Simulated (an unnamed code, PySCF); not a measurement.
# C4H6O5: results and run times by method

C4H6O5 (SMILES O=C(O)C1OCOCO1) has 15 atoms, and is taken here as neutral and with spin multiplicity 1. An NMR calculation at the PBE0/pcSseg-1 level (183 basis functions) took 45 s in PySCF, on 1 thread of an Arm Neoverse N1.

Neighbour distances: C–O 1.20 to 1.41 Å, C–C 1.55 Å, O–H 0.97 Å, C–H 1.09 to 1.11 Å. NMR calculations with field gradients, run with PySCF 2.14.0 (with in-house routines). Settings: pcSseg-1 (183 functions); density fitting. Each run used 1 thread of an Arm Neoverse N1.
- BP86 (continuum solvent, methanol; also a triplet excitation): 39 s; mean C shielding 66.6 ppm, mean H shielding 25.65 ppm, HOMO–LUMO gap 4.76 eV
- PBE0: 45 s; mean C shielding 73.4 ppm, mean H shielding 26.13 ppm, HOMO–LUMO gap 7.37 eV

No ratio is drawn from the two times, since the runs differ in settings.

Another geometry was used too. Neighbour distances: C–O 1.19 to 1.40 Å, C–C 1.53 Å, O–H 0.97 Å, C–H 1.09 to 1.12 Å. Single point, computed with the unnamed code. Settings: def2-SVP (156 functions); no search from other starts. r²SCAN-D4 result: energy −531.46927 hartree.

The r²SCAN-D4/def2-SVP run was launched with `dft run input.yaml --threads 4 --pin off --max-ram 7830MiB --events-out events.jsonl --progress --plain --runs-dir runs`.

Times are wall-clock times, each measured once on a shared host, where other jobs can slow it. The results hold for the settings shown, and need not be converged.
